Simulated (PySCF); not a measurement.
The cost of calculations on As3PSe2S

As3PSe2S has 7 atoms, and is taken here as neutral and with spin multiplicity 1. An NMR calculation at the PBE0/pcSseg-1 level (253 basis functions) finished in 1.7 min in PySCF, on 1 thread of an Arm Neoverse V1. Every run below took under five minutes.

Neighbour distances include: As–Se 2.36 Å, As–As 2.47 Å, P–Se 2.25 Å, As–S 2.24 Å. NMR calculations, computed with PySCF 2.14.0 (with in-house routines). Settings: pcSseg-1 (253 functions); density fitting. Hardware for each run: 1 thread of an Arm Neoverse V1.

Method   HOMO–LUMO gap (eV)  Wall time  Notes
PBE0     4.54                1.7 min    also field gradients, a triplet excitation and fields on a grid
ωB97X-D  7.83                1.9 min

No cost ratio is given, since the runs differ in settings.

Times are wall-clock times, each measured once on a host shared with other jobs, which makes it rough. The results hold for the settings shown, and need not be converged.
